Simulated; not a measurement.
# CH7N3Si: results and run times by method

CH7N3Si has 12 atoms, and is taken here as neutral and with spin multiplicity 1. A run at the CCSD(T)/def2-TZVPP level (264 basis functions) finished in 3.6 min, on 4 threads of an Arm Neoverse V1.

Neighbour distances include: Si–N 1.70 to 1.73 Å, Si–C 2.30 Å, C–N 1.46 to 1.47 Å, Si–H 1.49 Å. Single points, run with an electronic-structure code. Each one ran with 4 threads of an Arm Neoverse V1.

| Method | Basis | Energy (hartree) | Correlation energy (hartree) | HOMO–LUMO gap (eV) | Dipole (D) | Wall time | Notes |
| --- | --- | --- | --- | --- | --- | --- | --- |
| PBE-D4 | def2-TZVPP (264 functions) | −495.82471 | – | 5.40 | 1.06 | 3.1 s | also forces |
| r²SCAN-D4 | def2-TZVPP (264 functions) | −496.08072 | – | 6.16 | 1.08 | 6.0 s | also forces |
| PBE0-D4 | def2-TZVPP (264 functions) | −495.86907 | – | 7.59 | – | 3.5 s |  |
| ωB97M-V | def2-TZVPP (264 functions) | −496.12086 | – | 11.32 | 1.03 | 13 s | also forces |
| ωB97X-V | def2-TZVPP (264 functions) | −496.11336 | – | 11.89 | – | 8.5 s |  |
| B2PLYP | def2-TZVPP (264 functions) | −495.93510 | – | – | – | 6.5 s | 9 frozen orbitals |
| MP2 | def2-QZVPP (508 functions) | −495.38339 | −0.98272 | – | – | 35 s | 9 frozen orbitals |
| CCSD(T) | def2-TZVPP (264 functions) | −495.37105 | −0.99022 | – | – | 3.6 min | 9 frozen orbitals |

On like hardware and at like settings, r²SCAN-D4/def2-TZVPP took about 2.0 times as long as PBE-D4/def2-TZVPP, and ωB97M-V/def2-TZVPP about 4.1 times. No ratio to PBE-D4/def2-TZVPP is drawn for the other higher levels, since the runs differ in settings.

The CCSD(T)/def2-TZVPP run was launched with `dft run in.yaml --threads 4 --pin off --events-out ev --progress --plain --max-ram 10444MiB`.

Times are wall-clock times, each measured once on a host shared with other jobs, which makes it rough. The times of the program are those of a development build of December 2026. Unless noted, its times include a search for a lower state from other starts. The results hold for the settings shown, and need not be converged.
